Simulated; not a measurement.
# The cost of calculations on PdN2H8

PdN2H8 has 11 atoms, and is taken here with a charge of +1 and with spin multiplicity 2. A run at the CCSD(T)/def2-TZVP level (150 basis functions) took 3.3 min, on 4 threads of an Arm Neoverse V1, building on an earlier run.

Neighbour distances: Pd–N 2.22 Å, Pd–H 1.55 Å, N–H 1.03 Å. Single points, computed with an electronic-structure code. Settings: def2-TZVP (150 functions); unrestricted; no search from other starts; core potential; started from an earlier run. Each one ran with 4 threads of an Arm Neoverse V1.

| Method | Energy (hartree) | Correlation energy (hartree) | Wall time | Notes |
| --- | --- | --- | --- | --- |
| PBE-D4 | −241.91209 | – | 2.2 s |  |
| r²SCAN-D4 | −242.01442 | – | 4.2 s |  |
| PBE0-D4 | −241.88455 | – | 3.2 s |  |
| CCSD(T) | −241.40169 | −1.00598 | 3.3 min | 2 frozen orbitals |

No ratio to PBE-D4 is drawn for r²SCAN-D4, PBE0-D4 or CCSD(T), because of different settings or a start from an earlier run.

The CCSD(T) run was launched with `dft run in.yaml --threads 4 --pin off --events-out ev --progress --plain --max-ram 3916MiB`.

Each time is the wall time of a single run on a shared host, where other jobs can slow it. The times of the program are those of a development build of December 2026. The results hold for the settings shown, and need not be converged.
